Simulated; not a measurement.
# GaGe2H3 at 2 levels of theory: results, times and hardware

GaGe2H3 has 6 atoms, and is taken here as neutral and with spin multiplicity 1. A run at the r²SCAN-D4/def2-SVP level (111 basis functions) needed 1.9 s, on 2 threads of an Arm Neoverse V2. Every run below took under ten seconds.

Neighbour distances: Ge–Ge 2.55 Å, Ga–Ge 2.65 Å, Ge–H 1.60 to 1.62 Å. No bond of normal length joins GaGe2H2 and H, which come within 1.97 Å. Single points, computed with an electronic-structure code. Hardware for each run: 2 threads of an Arm Neoverse V2.

| Method | Basis | Energy (hartree) | Wall time | Notes |
| --- | --- | --- | --- | --- |
| r²SCAN-D4 | def2-SVP (111 functions) | −6079.80756 | 1.9 s | no search from other starts |
| HF | STO-3G (57 functions) | −6005.89487 | 2.1 s |  |

No cost ratio is given, since the runs differ in settings.

The r²SCAN-D4/def2-SVP run was launched with `dft run input.yaml --threads 2 --pin off --max-ram 4350MiB --events-out events.jsonl --progress --plain --runs-dir runs`.

Times are wall-clock times, each measured once on a shared host, where other jobs can slow it. The program was a development build of December 2026, and later builds may differ in speed. Unless noted, its times include a search for a lower state from other starts. The results hold for the settings shown, and need not be converged.
